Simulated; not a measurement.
# How long does HSE06 take for TaCu3Se3S?

The system is a crystal of composition TaCu3Se3S. A run at the HSE06 level (8 atoms, 4×4×4 k mesh) took 4.6 min, on 4 threads of an Arm Neoverse V2.

Cell: 8 atoms, space group R3m, edges of 5.624 Å, angles of 89.1°, 22.22 Å³ per atom. Single points with forces, stress and bands on a path, computed with an electronic-structure code. Settings: a 4×4×4 k mesh; no spin polarisation. Hardware for each run: 4 threads of an Arm Neoverse V2.
- PBE (plane waves to 420 eV with PAW; also fields on a grid): 17 s; gap 1.65 eV, pressure 2.1 GPa, largest force 0.303 eV/Å
- r²SCAN (plane waves to 500 eV with PAW): 13 s; gap 1.82 eV, pressure 0.0 GPa, largest force 0.003 eV/Å
- HSE06 (plane waves to 420 eV with PAW; also fields on a grid): 4.6 min; gap 2.51 eV, pressure 1.0 GPa, largest force 0.199 eV/Å
- PBE0 (plane waves to 420 eV with PAW): 4.5 min; gap 3.21 eV, pressure 0.9 GPa, largest force 0.200 eV/Å

No ratio to PBE is drawn for r²SCAN, HSE06 or PBE0, since the runs differ in settings. The gap is 0.86 eV wider with HSE06 than with PBE.

Starting cell: 8 atoms, space group R3m, edges of 5.685 Å, angles of 89°, 22.96 Å³ per atom. Relaxation of cell and atoms, run with an electronic-structure code. Further output: fields on a grid. Settings: plane waves to 500 eV with PAW; a 4×4×4 k mesh; no spin polarisation. r²SCAN took 55 s on 4 threads of an Arm Neoverse V2. Result: relaxed volume 22.22 Å³/atom, gap 1.82 eV.

The HSE06 run was launched with `dft run input.yaml --threads 4 --pin off --max-ram 5529MiB --backend cpu --events-out ev --progress --plain --runs-dir out`.

Each time is the wall time of a single run on a host shared with other jobs, which makes it rough. The program was a development build of December 2026, and later builds may differ in speed. Gaps are read on the k mesh, which can miss the band edges. The results hold for the settings shown, and need not be converged.
